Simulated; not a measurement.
# What PBE and HSE06 cost for Cd47S49

The system is a supercell of composition Cd47S49. A run at the HSE06 level (96 atoms, 1×1×1 shifted k mesh) finished in 76 s, on one NVIDIA H100 GPU and 4 threads of an AMD EPYC 7R13 (Zen 3), building on an earlier run.

Cell: 96 atoms, edges of 14.424, 14.424 and 13.535 Å, angles of 90°, 90° and 120°, 25.40 Å³ per atom. Single points with forces, computed with an electronic-structure code. Settings: a 1×1×1 shifted k mesh; no spin polarisation. Each one ran with one NVIDIA H100 GPU and 4 threads of an AMD EPYC 7R13 (Zen 3).
- PBE (plane waves to 420 eV with PAW (an earlier set); started from an earlier run): 11 s; gap 1.61 eV, largest force 0.014 eV/Å
- r²SCAN (plane waves to 500 eV with PAW (an earlier set)): 12 s; gap 1.86 eV, largest force 0.111 eV/Å
- HSE06 (plane waves to 420 eV with PAW (an earlier set); started from an earlier run; also populations and analysis of states): 76 s; gap 2.57 eV, largest force 0.209 eV/Å

No ratio to PBE is drawn for r²SCAN or HSE06, since the runs differ in settings. From PBE to HSE06 the gap goes from 1.61 to 2.57 eV.

Each time is the wall time of a single run on a shared host, where other jobs can slow it. Other jobs may have used the GPU too. The times of the program are those of a development build of December 2026. Gaps lie between the cell's highest filled and lowest empty level on the k mesh. The results hold for the settings shown, and need not be converged.
